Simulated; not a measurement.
BSiH3S2 at 12 levels of theory: results, times and hardware

BSiH3S2 (SMILES B1[SiH2]SS1) has 7 atoms, and is taken here as neutral and with spin multiplicity 1. A run at the CCSD(T)/def2-TZVPP level (199 basis functions) took 57 s, on 2 threads of an Arm Neoverse V1. Every run below took under a minute.

Neighbour distances include: S–S 2.11 Å, Si–S 2.18 Å, B–S 1.76 Å, B–Si 2.00 Å. Single points, run with an electronic-structure code. Hardware for each run: 2 threads of an Arm Neoverse V1.

Method        Basis                        Energy (hartree)  Correlation energy (hartree)  HOMO–LUMO gap (eV)  Dipole (D)  Wall time  Notes
LDA           def2-TZVPP (199 functions)   −1108.40715       –                             2.81                –           1.7 s
revPBE-D4     def2-TZVPP (199 functions)   −1112.41021       –                             2.89                –           2.8 s
B97M-V        def2-TZVPP (199 functions)   −1112.33363       –                             3.31                –           13 s
r²SCAN-D4     def2-TZVPP (199 functions)   −1112.50107       –                             3.24                1.12        7.0 s      also forces
HF            aug-pcseg-2 (265 functions)  −1110.48645       –                             –                   –           11 s       unrestricted
CAM-B3LYP-D4  def2-TZVPP (199 functions)   −1112.60525       –                             7.20                –           4.6 s
HSE06-D4      def2-TZVPP (199 functions)   −1112.14666       –                             4.04                –           4.3 s
PBE0-D4       def2-TZVPP (199 functions)   −1112.17007       –                             4.82                –           4.1 s
B2PLYP        def2-TZVPP (199 functions)   −1112.19338       –                             –                   –           7.0 s      16 frozen orbitals
MP2           def2-QZVPP (357 functions)   −1111.12653       −0.60577                      –                   –           20 s       16 frozen orbitals
RPA@PBE       def2-TZVPP (199 functions)   −1111.41846       −0.98702                      –                   –           5.5 s      16 frozen orbitals
CCSD(T)       def2-TZVPP (199 functions)   −1111.13047       −0.64178                      –                   –           57 s       16 frozen orbitals

On like hardware and at like settings, B2PLYP/def2-TZVPP took about 4.1 times as long as LDA/def2-TZVPP, RPA@PBE/def2-TZVPP about 3.2 times and CCSD(T)/def2-TZVPP about 33 times. No ratio to LDA/def2-TZVPP is drawn for r²SCAN-D4/def2-TZVPP or MP2/def2-QZVPP, since the runs differ in settings.

The CCSD(T)/def2-TZVPP run was launched with:
    dft run in.yaml --threads 2 --pin off --events-out ev --progress --plain --max-ram 4352MiB

Each time is the wall time of a single run on a host shared with other jobs, which makes it rough. The program was a development build of December 2026, and later builds may differ in speed. Unless noted, its times include a search for a lower state from other starts. Results belong to these settings; their convergence is not shown here.
